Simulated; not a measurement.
# How long does r²SCAN take for C2H2FIn?

C2H2FIn has 6 atoms, and is taken here as neutral and with spin multiplicity 1. A run at the r²SCAN-D4/def2-SVP level (78 basis functions) needed 3.3 s, on 1 thread of an Intel Xeon at 2.5 GHz (Skylake/Cascade Lake). Every run below took under ten seconds.

Neighbour distances: In–F 2.05 Å, C–C 1.20 Å, C–H 1.05 to 1.06 Å. No bond of normal length joins C2H2 and InF, which come within 2.62 Å. Single points, run with an electronic-structure code. Hardware for each run: 1 thread of an Intel Xeon at 2.5 GHz (Skylake/Cascade Lake).

| Method | Basis | Energy (hartree) | Wall time | Notes |
| --- | --- | --- | --- | --- |
| r²SCAN-D4 | def2-SVP (78 functions) | −367.19789 | 3.3 s | no search from other starts; core potential |
| HF | STO-3G (44 functions) | −5856.72435 | 1.7 s |  |

No ratio is drawn from the two times, since the runs differ in settings.

The r²SCAN-D4/def2-SVP run was launched with `dft run input.yaml --threads 1 --pin off --max-ram 2610MiB --events-out events.jsonl --progress --plain --runs-dir runs`.

Times are wall-clock times, each measured once on a host shared with other jobs, which makes it rough. The times of the program are those of a development build of December 2026. Unless noted, its times include a search for a lower state from other starts. Results belong to these settings; their convergence is not shown here.
